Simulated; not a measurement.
# TlCl2: results and run times by method

TlCl2 has 3 atoms, and is taken here as neutral and with spin multiplicity 4, which need not be its ground state. A run at the CCSD(T)/def2-TZVPP level (134 basis functions) finished in 18 s, on 4 threads of an Arm Neoverse V2, building on an earlier run. Every run below took under a minute.

Neighbour distances: Tl–Cl 2.64 Å. Single points, run with an electronic-structure code. Settings: unrestricted; no search from other starts; core potential; started from an earlier run. Each one ran with 4 threads of an Arm Neoverse V2.

| Method | Basis | Energy (hartree) | Correlation energy (hartree) | Wall time | Notes |
| --- | --- | --- | --- | --- | --- |
| BLYP-D4 | def2-TZVP (124 functions) | −1092.81611 | – | 3.6 s |  |
| PBE-D4 | def2-TZVP (124 functions) | −1092.49080 | – | 3.4 s |  |
| r²SCAN-D4 | def2-TZVP (124 functions) | −1092.84162 | – | 9.0 s |  |
| B3LYP-D4 | def2-TZVP (124 functions) | −1092.91158 | – | 6.0 s |  |
| CAM-B3LYP-D4 | def2-TZVP (124 functions) | −1092.79756 | – | 8.0 s |  |
| LC-ωPBE | def2-TZVP (124 functions) | −1092.57054 | – | 6.0 s |  |
| B2PLYP | def2-TZVP (124 functions) | −1092.31500 | – | 6.5 s | 14 frozen orbitals |
| MP2 | def2-TZVP (124 functions) | −1091.11853 | −0.68134 | 2.5 s | 14 frozen orbitals |
| RPA@PBE | def2-TZVP (124 functions) | −1091.45220 | −1.12732 | 4.4 s | 14 frozen orbitals |
| CCSD(T) | def2-TZVPP (134 functions) | −1091.16629 | −0.72902 | 18 s | 14 frozen orbitals |

No ratio to PBE-D4/def2-TZVP is drawn for the higher levels, because of different settings or a start from an earlier run.

The CCSD(T)/def2-TZVPP run was launched with `dft run in.yaml --threads 4 --pin off --events-out ev --progress --plain --max-ram 3916MiB`.

Each time is the wall time of a single run on a host shared with other jobs, which makes it rough. The times of the program are those of a development build of December 2026. Results belong to these settings; their convergence is not shown here.
